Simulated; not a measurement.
# How long does r²SCAN take for ZnGaNO?

The system is a periodic cell of composition ZnGaNO. A run at the r²SCAN level (32 atoms, 6×6×3 k mesh) took 3.1 min, on 1 thread of an Intel Xeon 6975P-C (Granite Rapids). Every run below took under five minutes.

Cell: 32 atoms, space group P3m1, edges of 6.538, 6.538 and 10.554 Å, angles of 90°, 90° and 120°, 12.21 Å³ per atom. Single points with forces, stress, populations and field gradients, computed with an electronic-structure code. Settings: a 6×6×3 k mesh; no spin polarisation. Each one ran with 1 thread of an Intel Xeon 6975P-C (Granite Rapids).
- PBE (plane waves to 420 eV with PAW): 1.8 min; no gap, pressure −0.4 GPa, largest force 0.123 eV/Å
- r²SCAN (plane waves to 500 eV with PAW; also fields on a grid): 3.1 min; no gap, pressure −6.3 GPa, largest force 0.163 eV/Å

No ratio is drawn from the two times, since the runs differ in settings.

The r²SCAN run was launched with `dft run input.yaml --threads 1 --pin off --max-ram 2560MiB --backend cpu --events-out ev --progress --plain --runs-dir out`.

Times are wall-clock times, each measured once on a host shared with other jobs, which makes it rough. The program was a development build of December 2026, and later builds may differ in speed. The results hold for the settings shown, and need not be converged.
